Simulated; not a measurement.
# What PBE and r²SCAN cost for AuAg

The system is a crystal of composition AuAg. A relaxation of cell and atoms at the r²SCAN level (6 atoms, 8×8×8 k mesh) took 2.5 min, on 1 thread of an AMD EPYC 9R45 (Zen 5). Every run below took under ten minutes.

Starting cell: 6 atoms, space group C2/m, edges of 5.039 Å, angles of 80.4°, 70.5° and 60°, 17.41 Å³ per atom. Relaxation of cell and atoms, run with an electronic-structure code. Settings: plane waves to 500 eV with PAW; an 8×8×8 k mesh; no spin polarisation. r²SCAN took 2.5 min on 1 thread of an AMD EPYC 9R45 (Zen 5). Result: relaxed volume 17.40 Å³/atom, no gap.

Starting cell: 6 atoms, space group C2, edges of 5.086 Å, angles of 80.4°, 70.5° and 60°, 17.90 Å³ per atom. Relaxation of cell and atoms, computed with an electronic-structure code. Settings: plane waves to 420 eV with PAW; an 8×8×8 k mesh; no spin polarisation. PBE took 7.7 min on 1 thread of an Arm Neoverse V2. Result: relaxed volume 17.86 Å³/atom, no gap.

The r²SCAN run was launched with `dft run input.yaml --threads 1 --pin off --max-ram 2560MiB --backend cpu --events-out ev --progress --plain --runs-dir out`.

Each time is the wall time of a single run on a shared host, where other jobs can slow it. The times of the program are those of a development build of December 2026. The results hold for the settings shown, and need not be converged.
